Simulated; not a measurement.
# C2H12CoN6: results and run times by method

C2H12CoN6 has 21 atoms, and is taken here with a charge of +2 and with spin multiplicity 2. A run at the PBE0-D4/def2-TZVP level (365 basis functions) took 3.2 min, on 4 threads of an Arm Neoverse V2. Every run below took under five minutes.

Neighbour distances: Co–N 1.98 Å, Co–C 1.90 Å, C–N 1.17 Å, N–H 1.02 to 1.03 Å. Single points, computed with an electronic-structure code. Settings: def2-TZVP (365 functions); unrestricted; no search from other starts. Each one ran with 4 threads of an Arm Neoverse V2.

| Method | Energy (hartree) | Wall time | Notes |
| --- | --- | --- | --- |
| PBE-D4 | −1793.59421 | 94 s | started from an earlier run |
| r²SCAN-D4 | −1794.05736 | 1.8 min | started from an earlier run |
| PBE0-D4 | −1793.54461 | 3.2 min |  |

No ratio to PBE-D4 is drawn for r²SCAN-D4 or PBE0-D4, because of different settings or a start from an earlier run.

The PBE0-D4 run was launched with `dft run in.yaml --threads 4 --pin off --events-out ev --progress --plain --max-ram 9574MiB`.

Each time is the wall time of a single run on a shared host, where other jobs can slow it. The times of the program are those of a development build of December 2026. The results hold for the settings shown, and need not be converged.
